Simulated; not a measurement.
# C2H9AlOSi: results and run times by method

C2H9AlOSi has 14 atoms, and is taken here with a charge of −1 and with spin multiplicity 2. A run at the B2GP-PLYP/def2-SVP level (123 basis functions) needed 3.9 s, on 4 threads of an Arm Neoverse V1. Every run below took under a minute.

Neighbour distances include: Al–O 1.69 Å, Si–C 1.87 Å, Al–C 1.94 Å, C–O 1.40 Å. Single points, run with an electronic-structure code. Settings: unrestricted. Each one ran with 4 threads of an Arm Neoverse V1.
- B97M-V (pcseg-2, 284 functions; density fitting): 24 s; energy −688.71985 hartree
- B2GP-PLYP (def2-SVP, 123 functions; 13 frozen orbitals): 3.9 s; energy −687.93754 hartree

No ratio is drawn from the two times, since the runs differ in settings.

The B2GP-PLYP/def2-SVP run was launched with `dft run in.yaml --threads 4 --pin off --events-out ev --progress --plain --max-ram 10444MiB`.

Times are wall-clock times, each measured once on a shared host, where other jobs can slow it. The program was a development build of December 2026, and later builds may differ in speed. Unless noted, its times include a search for a lower state from other starts. Results belong to these settings; their convergence is not shown here.
